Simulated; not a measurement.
# How long does r²SCAN take for CH7AlO4?

CH7AlO4 (SMILES OC[O][AlH-]([OH])[OH2+]) has 13 atoms, and is taken here as neutral and with spin multiplicity 1. A run at the r²SCAN-D4/def2-SVP level (123 basis functions) took 1.2 s, on 2 threads of an Intel Xeon 6975P-C (Granite Rapids). Every run below took under ten seconds.

Neighbour distances include: Al–O 1.65 to 1.95 Å, C–O 1.36 to 1.43 Å, Al–H 1.52 Å, O–H 0.94 to 0.98 Å. Single points, computed with an electronic-structure code. Each one ran with 2 threads of an Intel Xeon 6975P-C (Granite Rapids).
- r²SCAN-D4 (def2-SVP, 123 functions; no search from other starts): 1.2 s; energy −585.22500 hartree, HOMO–LUMO gap 6.75 eV
- HF (STO-3G, 41 functions): 0.14 s; energy −575.90502 hartree

No ratio is drawn from the two times, since the runs differ in settings.

The r²SCAN-D4/def2-SVP run was launched with `dft run input.yaml --threads 2 --pin off --max-ram 5220MiB --events-out events.jsonl --progress --plain --runs-dir runs`.

Each time is the wall time of a single run on a host shared with other jobs, which makes it rough. The times of the program are those of a development build of December 2026. Unless noted, its times include a search for a lower state from other starts. The results hold for the settings shown, and need not be converged.
